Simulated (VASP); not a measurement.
# CuAl at 3 levels of theory: results, times and hardware

The system is a crystal of composition CuAl. A relaxation of cell and atoms at the r²SCAN level (2 atoms, 13×13×13 k mesh) took 3.2 min in VASP, with 1 MPI rank on an Intel Xeon 6975P-C (Granite Rapids). Every run below took under five minutes.

Starting cell: 2 atoms, space group Fm-3m, edges of 3.562 Å, angles of 60°, 15.98 Å³ per atom. Relaxations of cell and atoms, run with VASP 6.6.1. Settings: plane waves to 600 eV with PAW (Al, Cu); no spin polarisation.
- PBE (13×13×13 mesh): 46 s with 1 MPI rank on an Intel Xeon; relaxed volume 16.13 Å³/atom, no gap
- PBEsol (14×14×14 mesh): 96 s with 1 MPI rank on an AMD EPYC 7R43 (Zen 3); relaxed volume 15.52 Å³/atom, no gap
- r²SCAN (13×13×13 mesh): 3.2 min with 1 MPI rank on an Intel Xeon 6975P-C (Granite Rapids); relaxed volume 15.58 Å³/atom, no gap

No ratio to PBE is drawn for r²SCAN, since the runs differ in hardware and settings. The cell relaxes to 15.58 Å³ per atom with r²SCAN, against 16.13 with PBE. The time of r²SCAN includes a first step with PBE, which took 13 s. A busy host probably lengthened the run of r²SCAN.

Each step of the r²SCAN run was launched with `mpirun -np 1 vasp_std > vasp.out`.

Each time is the wall time of a single run on a shared host, where other jobs can slow it. The results hold for the settings shown, and need not be converged.
